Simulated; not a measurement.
# How long does CCSDT(Q) take for CHGaS?

CHGaS has 4 atoms, and is taken here with a charge of +1 and with spin multiplicity 2. A run at the CCSDT(Q)/cc-pVDZ level (64 basis functions) finished in 5.2 min, on 1 thread of an Arm Neoverse N1. Every run below took under ten minutes.

Neighbour distances: Ga–C 1.99 Å, C–S 1.68 Å, S–H 1.35 Å. Single points, computed with an electronic-structure code. Each one ran with 1 thread of an Arm Neoverse N1.

| Method | Basis | Energy (hartree) | Correlation energy (hartree) | Wall time | Notes |
| --- | --- | --- | --- | --- | --- |
| BLYP | cc-pVDZ (64 functions) | −2361.40884 | – | 11 s | unrestricted |
| PBE | cc-pVDZ (64 functions) | −2360.82844 | – | 10 s | unrestricted |
| r²SCAN | cc-pVDZ (64 functions) | −2361.26890 | – | 36 s | unrestricted; also forces |
| HF | cc-pVDZ (64 functions) | −2358.85647 | – | 15 s | unrestricted |
| B3LYP | cc-pVDZ (64 functions) | −2361.40647 | – | 9.5 s | unrestricted |
| HSE06 | cc-pVDZ (64 functions) | −2360.88460 | – | 14 s | unrestricted |
| ωB97M-V | cc-pVDZ (64 functions) | −2361.19712 | – | 37 s | unrestricted; also forces |
| B2PLYP | cc-pVDZ (64 functions) | −2360.74411 | – | 21 s | 20 frozen orbitals; unrestricted |
| MP2 | 6-31G (53 functions) | −2358.78975 | −0.32234 | 9.5 s | 15 frozen orbitals; restricted open-shell |
| RPA@PBE | cc-pVDZ (64 functions) | −2359.29844 | −0.48932 | 18 s | 20 frozen orbitals; unrestricted |
| MRCISD+Q(9,9) | cc-pVDZ (64 functions) | −2359.17266 | – | 55 s | frozen core; restricted open-shell |
| CCSD(T) | cc-pVDZ (64 functions) | −2359.17278 | −0.32490 | 48 s | 20 frozen orbitals; restricted open-shell; also forces |
| CCSDT(Q) | cc-pVDZ (64 functions) | −2359.17549 | −0.31901 | 5.2 min | 20 frozen orbitals; unrestricted |

No ratio to PBE/cc-pVDZ is drawn for the higher levels, because of different settings or searches for a lower state. ⟨S²⟩ of the unrestricted determinant reaches 1.04, against 0.75 for a pure spin state. The T1 diagnostic reaches 0.055, so coupled cluster is less dependable here than usual.

The CCSDT(Q)/cc-pVDZ run was launched with `dft run in.yaml --threads 1 --pin off --events-out ev --progress --plain --max-ram 2393MiB`.

Each time is the wall time of a single run on a shared host, where other jobs can slow it. The times of the program are those of a development build of December 2026. Unless noted, its times include a search for a lower state from other starts. Results belong to these settings; their convergence is not shown here.
